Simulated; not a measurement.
# Ge2H4F at 3 levels of theory: results, times and hardware

Ge2H4F (SMILES [F][GeH][GeH3]) has 7 atoms, and is taken here as neutral and with spin multiplicity 2. A geometry optimisation at the PBE0-D4/def2-SVP level (98 basis functions) took 61 s, on 1 thread of an Arm Neoverse V2. Every run below took under ten minutes.

Neighbour distances at the start: Ge–Ge 2.47 Å, Ge–F 1.78 Å, Ge–H 1.55 to 1.58 Å. Geometry optimisations, run with an electronic-structure code. Settings: unrestricted.

| Method | Basis | Energy (hartree) | Correlation energy (hartree) | Dipole (D) | Wall time | Hardware |
| --- | --- | --- | --- | --- | --- | --- |
| PBE-D4 | def2-SVP (98 functions) | −4254.91427 | – | 1.87 | 31 s | 1 thread, Arm Neoverse V2 |
| PBE0-D4 | def2-SVP (98 functions) | −4255.02544 | – | 2.07 | 61 s | 1 thread, Arm Neoverse V2 |
| MP2 | def2-TZVP | −4253.28932 | −0.73468 | – | 9.0 min | 1 thread, Arm Neoverse N1 |

No ratio to PBE-D4/def2-SVP is drawn for PBE0-D4/def2-SVP or MP2/def2-TZVP, because of different hardware or settings or possibly different numbers of steps.

The PBE0-D4/def2-SVP run was launched with `dft run input.yaml --threads 1 --pin off --max-ram 2560MiB --backend cpu --events-out ev --progress --plain --runs-dir out`.

Each time is the wall time of a single run on a host shared with other jobs, which makes it rough. The times of the program are those of a development build of December 2026. Unless noted, its times include a search for a lower state from other starts. The results hold for the settings shown, and need not be converged.
